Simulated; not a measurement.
Timings for CHP2: PBE, CCSDT(Q) and more

CHP2 has 4 atoms, and is taken here with a charge of +1 and with spin multiplicity 3, which need not be its ground state. A run at the CCSDT(Q)/cc-pVDZ level (55 basis functions) needed 2.4 min, on 1 thread of an Arm Neoverse V1.

Neighbour distances: P–P 2.12 Å, C–P 1.64 Å, C–H 1.08 Å. Single points, run with an electronic-structure code. Settings: cc-pVDZ (55 functions). Each run used 1 thread of an Arm Neoverse V1.

Method    Energy (hartree)  Correlation energy (hartree)  Wall time  Notes
PBE       −720.59286        –                             6.5 s      unrestricted
revPBE    −720.82540        –                             7.0 s      unrestricted
r²SCAN    −720.87706        –                             22 s       unrestricted
HF        −719.53891        –                             4.0 s      unrestricted
B3LYP     −720.98418        –                             6.0 s      unrestricted
PBE0      −720.64185        –                             6.0 s      unrestricted
ωB97M-V   −720.88932        –                             20 s       unrestricted
B2PLYP    −720.64471        –                             15 s       11 frozen orbitals; unrestricted
MP2       −719.78791        −0.24899                      8.0 s      11 frozen orbitals; unrestricted; also forces
RPA@PBE   −720.02449        −0.55384                      12 s       11 frozen orbitals; unrestricted
CCSD(T)   −719.87378        −0.33487                      31 s       11 frozen orbitals; unrestricted
CCSDT(Q)  −719.88370        −0.38763                      2.4 min    11 frozen orbitals; restricted open-shell

No ratio to PBE is drawn for the higher levels, because of different settings or searches for a lower state. ⟨S²⟩ of the unrestricted determinant reaches 3.07, against 2.00 for a pure spin state. MP2 gives 74 % of the correlation energy of CCSD(T). The T1 diagnostic reaches 0.086, so coupled cluster is less dependable here than usual.

The CCSDT(Q) run was launched with:
    dft run in.yaml --threads 1 --pin off --events-out ev --progress --plain --max-ram 2393MiB

Each time is the wall time of a single run on a host shared with other jobs, which makes it rough. The program was a development build of December 2026, and later builds may differ in speed. Unless noted, its times include a search for a lower state from other starts. The results hold for the settings shown, and need not be converged.
